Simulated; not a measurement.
# How long does CCSD(T) take for C2H4BCl?

C2H4BCl has 8 atoms, and is taken here as neutral and with spin multiplicity 1. A run at the CCSD(T)/def2-TZVPP level (191 basis functions) needed 69 s, on 2 threads of an Arm Neoverse V1. Every run below took under five minutes.

Neighbour distances include: C–Cl 1.96 Å, B–Cl 1.68 Å, B–C 1.40 Å, Cl–H 1.39 Å. Single points, computed with an electronic-structure code. Settings: def2-TZVPP (191 functions). Each run used 2 threads of an Arm Neoverse V1.

| Method | Energy (hartree) | Correlation energy (hartree) | HOMO–LUMO gap (eV) | Wall time | Notes |
| --- | --- | --- | --- | --- | --- |
| PBE-D4 | −563.00919 | – | – | 2.5 s |  |
| r²SCAN-D4 | −563.23069 | – | – | 5.5 s |  |
| B3LYP-D4 | −563.35438 | – | – | 3.0 s |  |
| PBE0-D4 | −563.03306 | – | 3.31 | 3.5 s |  |
| ωB97M-V | −563.22549 | – | – | 11 s |  |
| CCSD(T) | −562.58160 | −0.74782 | – | 69 s | 8 frozen orbitals |

On like hardware and at like settings, r²SCAN-D4 took about 2.2 times as long as PBE-D4, ωB97M-V about 4.2 times and CCSD(T) about 28 times.

The CCSD(T) run was launched with `dft run in.yaml --threads 2 --pin off --events-out ev --progress --plain --max-ram 4352MiB`.

Times are wall-clock times, each measured once on a host shared with other jobs, which makes it rough. The program was a development build of December 2026, and later builds may differ in speed. Unless noted, its times include a search for a lower state from other starts. Results belong to these settings; their convergence is not shown here.
